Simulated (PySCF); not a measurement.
# How long does CAM-B3LYP take for ErN4H12?

ErN4H12 has 17 atoms, and is taken here with a charge of +3 and with spin multiplicity 1. A run at the CAM-B3LYP level (149 basis functions) needed 18 s in PySCF, on 4 threads of an Intel Xeon at 2.7 GHz, building on an earlier run. Every run below took under a minute.

Neighbour distances: Er–N 2.42 Å, N–H 1.04 Å. Single points with forces, computed with PySCF 2.14.0. Settings: Er lcecp-1-SVP with ECP57, N def2-SVP, H def2-SVP (149 functions); density fitting; 11 f electrons in the core, outside the multiplicity; started from an earlier run. Each one ran with 4 threads of an Intel Xeon at 2.7 GHz.

| Method | Energy (hartree) | HOMO–LUMO gap (eV) | Wall time |
| --- | --- | --- | --- |
| BLYP | −263.27305 | 6.51 | 15 s |
| HF | −261.61511 | 16.92 | 5.5 s |
| CAM-B3LYP | −263.26271 | 11.74 | 18 s |
| TPSSh | −263.40736 | 7.94 | 24 s |

No ratio to BLYP is drawn for CAM-B3LYP or TPSSh, because of a start from an earlier run.

The CAM-B3LYP run was launched with `OMP_NUM_THREADS=4 python run.py`.

Times are wall-clock times, each measured once on a host shared with other jobs, which makes it rough. Results belong to these settings; their convergence is not shown here.
